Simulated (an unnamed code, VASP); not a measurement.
# Ga7AlAs8: PBEsol and HSE06

The system is a periodic cell of composition Ga7AlAs8. A run at the HSE06 level (64 atoms, 1×1×1 shifted k mesh) needed 38 s in the unnamed code, on one NVIDIA GB200 GPU and 8 threads of an Arm Neoverse V2.

Cell: 64 atoms, space group P1, edges of 11.322 Å, angles of 90°, 22.68 Å³ per atom. Single point with forces, populations and analysis of states, computed with the unnamed code. Settings: plane waves to 420 eV with PAW; a 1×1×1 shifted k mesh; no spin polarisation; symmetry off. HSE06 took 38 s on one NVIDIA GB200 GPU and 8 threads of an Arm Neoverse V2. Result: gap 2.27 eV, largest force 0.075 eV/Å.

The cell is the same as above. Single point with forces and stress, computed with VASP 6.6.1. Settings: plane waves to 500 eV with PAW (Al, As, Ga_d); a 1×1×1 shifted k mesh; no spin polarisation; symmetry off; PBEsol. Result: gap 1.37 eV, pressure 0.2 GPa, largest force 0.029 eV/Å.

The HSE06 run was launched with `dft run in.yaml --threads 8 --pin off --max-ram 118750MiB --runs-dir r --events-out ev --progress --plain --backend cuda --devices 0, --max-vram 170GiB`.

Each time is the wall time of a single run on a shared host, where other jobs can slow it. Other jobs may have used the GPU too. The unnamed code was a development build of December 2026, and later builds may differ in speed. Gaps are read on the k mesh, which can miss the band edges. The results hold for the settings shown, and need not be converged.
